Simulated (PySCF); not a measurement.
# The cost of calculations on C6H3F3

C6H3F3 (SMILES Fc1cc(F)cc(F)c1) has 12 atoms, and is taken here as neutral and with spin multiplicity 1. An NMR calculation at the PBE0/pcSseg-2 level (366 basis functions) finished in 67 s in PySCF, on 1 thread of an Arm Neoverse V2. Every run below took under five minutes.

Neighbour distances: C–F 1.33 Å, C–C 1.38 Å, C–H 1.08 Å. NMR calculations, computed with PySCF 2.14.0 (with in-house routines). Settings: pcSseg-2 (366 functions); density fitting. Each run used 1 thread of an Arm Neoverse V2.

| Method | Mean C shielding (ppm) | Mean H shielding (ppm) | HOMO–LUMO gap (eV) | Wall time | Notes |
| --- | --- | --- | --- | --- | --- |
| KT3 | 51.8 | 25.12 | 5.16 | 70 s |  |
| B97-2 | 46.0 | 24.93 | 6.81 | 58 s |  |
| PBE0 | 44.0 | 24.75 | 7.10 | 67 s | also field gradients and fields on a grid |
| ωB97X-D | 42.4 | 24.85 | 10.64 | 79 s |  |

At the same numerical settings on the same kind of machine, ωB97X-D took about 1.1 times as long as KT3. No ratio to KT3 is drawn for PBE0, since the runs differ in settings.

Times are wall-clock times, each measured once on a shared host, where other jobs can slow it. Results belong to these settings; their convergence is not shown here.
